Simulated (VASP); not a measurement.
Here is a VASP 6.6.1 calculation.

File INCAR:

```
SYSTEM = As
  PREC = Accurate
  ENCUT = 600
  EDIFF = 1E-8
  ISMEAR = -1
  SIGMA = 0.05
  LREAL = .False.
  LASPH = .True.
  NELM = 60
  ALGO = Normal
  ISIF = 3
  LWAVE = .False.
  LCHARG = .True.
  GGA = CA
  NBANDS = 8
  IBRION = 6
  NFREE = 2
  POTIM = 0.015
  NSW = 1
```

KPOINTS

```
regular mesh
0
Gamma
  7 7 7
  0 0 0
```

The input POSCAR:

```
As
1.0
    2.7036817444      0.0000000000      0.0000000000
    0.0000000000      2.7036817444      0.0000000000
    0.0000000000      0.0000000000      2.7036817444
As
1
Direct
    0.5000000000      0.5000000000      0.5000000000
```

Potentials or basis: VASP PAW LDA potentials, release 64 (As).

Command:

```bash
$ cat potpaw_LDA.64/As/POTCAR > POTCAR
$ mpirun -np 1 vasp_std > vasp.out
```

(1) Estimate the elastic constants C11, C12, C44.

(2) What does it give for the Voigt bulk modulus?

Answers

(1) 293, -18, 12 GPa.

(2) 86 GPa.

On the elastic constants: the cell is under a tension of 2.5 GPa (a pressure of −2.5 GPa), the mean of the first three numbers on OUTCAR's first "in kB" line. By the convention of its IBRION = 6 tables, VASP leaves the pressure out of the nine constants of the upper-left block (C11, C12, …, C33). The slopes of stress against strain, which give the moduli and decide stability, include it. So 2.5 GPa was taken from those nine, and the others, such as C44, are unchanged. That makes C11 293 GPa in place of 295, and the Voigt bulk modulus 86 GPa in place of 88.

Caveat: the cell is under stress, which shifts elastic constants.

Cost: the LDA elastic-constant run behind this needed 53 s on one MPI rank of Intel Xeon Platinum 8259CL (Skylake/Cascade Lake). The host was shared with other jobs, which can slow a run.
